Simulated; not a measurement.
# How long does CCSD(T) take for LiSi2H6O?

LiSi2H6O has 10 atoms, and is taken here with a charge of +1 and with spin multiplicity 1. A run at the CCSD(T)/def2-TZVPPD level (260 basis functions) took 91 s, on 4 threads of an Arm Neoverse V1. Every run below took under five minutes.

Neighbour distances: Si–O 1.70 Å, Li–O 1.82 Å, Si–H 1.48 to 1.49 Å. Single points, run with an electronic-structure code. Hardware for each run: 4 threads of an Arm Neoverse V1.

| Method | Basis | Energy (hartree) | Correlation energy (hartree) | HOMO–LUMO gap (eV) | Wall time | Notes |
| --- | --- | --- | --- | --- | --- | --- |
| BLYP-D4 | def2-TZVPPD (260 functions) | −665.25400 | – | – | 2.9 s |  |
| PBE-D4 | def2-TZVPPD (260 functions) | −664.85099 | – | – | 2.6 s |  |
| B97M-V | def2-TZVPPD (260 functions) | −665.12241 | – | – | 9.5 s |  |
| r²SCAN-D4 | def2-TZVPPD (260 functions) | −665.17422 | – | – | 5.0 s |  |
| HF | STO-3G (34 functions) | −655.85654 | – | – | 0.10 s |  |
| B3LYP-D4 | def2-TZVPPD (260 functions) | −665.33947 | – | – | 3.5 s |  |
| PBE0-D4 | def2-TZVPPD (260 functions) | −664.92177 | – | 7.89 | 3.1 s |  |
| ωB97M-V | def2-TZVPPD (260 functions) | −665.18406 | – | – | 10 s |  |
| B2PLYP | def2-TZVPPD (260 functions) | −664.97607 | – | – | 6.5 s | 11 frozen orbitals |
| MP2 | def2-QZVPPD (451 functions) | −664.23354 | −0.56198 | – | 18 s | 11 frozen orbitals |
| CCSD(T) | def2-TZVPPD (260 functions) | −664.23856 | −0.59005 | – | 91 s | 11 frozen orbitals |

At the same numerical settings on the same kind of machine, ωB97M-V/def2-TZVPPD took about 3.9 times as long as PBE-D4/def2-TZVPPD, B2PLYP/def2-TZVPPD about 2.5 times and CCSD(T)/def2-TZVPPD about 35 times. No ratio to PBE-D4/def2-TZVPPD is drawn for MP2/def2-QZVPPD, since the runs differ in settings.

The CCSD(T)/def2-TZVPPD run was launched with `dft run in.yaml --threads 4 --pin off --events-out ev --progress --plain --max-ram 9574MiB`.

Each time is the wall time of a single run on a host shared with other jobs, which makes it rough. The program was a development build of December 2026, and later builds may differ in speed. Unless noted, its times include a search for a lower state from other starts. Results belong to these settings; their convergence is not shown here.
